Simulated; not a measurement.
# The cost of calculations on C2H5B

C2H5B has 8 atoms, and is taken here as neutral and with spin multiplicity 1. A run at the CCSD(T)/def2-TZVPP level (163 basis functions) finished in 15 s, on 2 threads of an Arm Neoverse V2.

Neighbour distances: C–C 1.50 Å, B–C 1.38 Å, C–H 1.09 to 1.10 Å, B–H 1.18 Å. Single points, computed with an electronic-structure code. Settings: def2-TZVPP (163 functions). Each run used 2 threads of an Arm Neoverse V2.

| Method | Energy (hartree) | Correlation energy (hartree) | HOMO–LUMO gap (eV) | Wall time | Notes |
| --- | --- | --- | --- | --- | --- |
| PBE-D4 | −103.87486 | – | – | 1.1 s |  |
| r²SCAN-D4 | −103.95959 | – | – | 2.4 s |  |
| B3LYP-D4 | −104.05073 | – | – | 1.6 s |  |
| PBE0-D4 | −103.89381 | – | 4.93 | 1.4 s |  |
| ωB97M-V | −103.96853 | – | – | 4.6 s |  |
| CCSD(T) | −103.78045 | −0.48566 | – | 15 s | 3 frozen orbitals |

At the same numerical settings on the same kind of machine, r²SCAN-D4 took about 2.1 times as long as PBE-D4, ωB97M-V about 4.2 times and CCSD(T) about 13 times.

The CCSD(T) run was launched with `dft run in.yaml --threads 2 --pin off --events-out ev --progress --plain --max-ram 4352MiB`.

Each time is the wall time of a single run on a host shared with other jobs, which makes it rough. The times of the program are those of a development build of December 2026. Unless noted, its times include a search for a lower state from other starts. Results belong to these settings; their convergence is not shown here.
